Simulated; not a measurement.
# In3Ga5P8: results and run times by method

The system is a periodic cell of composition In3Ga5P8. A run at the HSE06 level (64 atoms, 1×1×1 shifted k mesh) needed 24 s, on one NVIDIA GB200 GPU and 8 threads of an Arm Neoverse V2. Every run below took under a minute.

Cell: 64 atoms, edges of 11.202 Å, angles of 90°, 21.97 Å³ per atom. Single point with forces, populations and analysis of states, computed with an electronic-structure code. Settings: plane waves to 420 eV with PAW; a 1×1×1 shifted k mesh; no spin polarisation; symmetry off. HSE06 took 24 s on one NVIDIA GB200 GPU and 8 threads of an Arm Neoverse V2. Result: gap 2.67 eV, largest force 0.068 eV/Å.

Starting cell: 64 atoms, space group P1, edges of 11.211 Å, angles of 90°, 22.02 Å³ per atom. Relaxation of the atoms and part of the cell, computed with an electronic-structure code. Further output: populations. Settings: plane waves to 420 eV with PAW; a 1×1×1 shifted k mesh; no spin polarisation; symmetry off. PBEsol took 5.5 s on one NVIDIA GB200 GPU and 8 threads of an Arm Neoverse V2. Result: relaxed volume 21.97 Å³/atom, gap 1.73 eV.

The HSE06 run was launched with `dft run in.yaml --threads 8 --pin off --max-ram 118750MiB --runs-dir r --events-out ev --progress --plain --backend cuda --devices 0, --max-vram 170GiB`.

Each time is the wall time of a single run on a host shared with other jobs, which makes it rough. Other jobs may have used the GPU too. The program was a development build of December 2026, and later builds may differ in speed. Gaps are read on the k mesh, which can miss the band edges. Results belong to these settings; their convergence is not shown here.
